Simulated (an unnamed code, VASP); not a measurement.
# Timings for K8Mg7TiF24: HSE06 and more

The system is a supercell of composition K8Mg7TiF24. A run at the HSE06 level (40 atoms, 1×1×1 shifted k mesh) finished in 4.2 min in the unnamed code, on 7 threads of an Arm Neoverse V2.

Cell: 40 atoms, edges of 7.983 Å, angles of 90°, 12.72 Å³ per atom. Single points with forces, populations and analysis of states, computed with the unnamed code. Settings: a 1×1×1 shifted k mesh; no spin polarisation; symmetry off. Hardware for each run: 7 threads of an Arm Neoverse V2.

| Method | Basis | Gap (eV) | Largest force (eV/Å) | Wall time |
| --- | --- | --- | --- | --- |
| r²SCAN | PAW, 500 eV | none | 0.208 | 44 s |
| HSE06 | PAW, 420 eV | 2.42 | 0.238 | 4.2 min |

No ratio is drawn from the two times, since the runs differ in settings.

The cell is the same as above. Single point with forces and stress, run with VASP 6.6.1. Settings: plane waves to 520 eV with PAW (F, K_sv, Mg, Ti_sv); a 1×1×1 shifted k mesh; no spin polarisation; symmetry off. PBEsol result: no gap, pressure 0.9 GPa, largest force 0.056 eV/Å.

The HSE06 run was launched with `dft run in.yaml --threads 7 --pin off --max-ram 13300MiB --runs-dir r --events-out ev --progress --plain`.

Each time is the wall time of a single run on a host shared with other jobs, which makes it rough. The unnamed code was a development build of December 2026, and later builds may differ in speed. Gaps lie between the cell's highest filled and lowest empty level on the k mesh. The 1×1×1 mesh is coarse, and a denser one would cost more. Results belong to these settings; their convergence is not shown here.
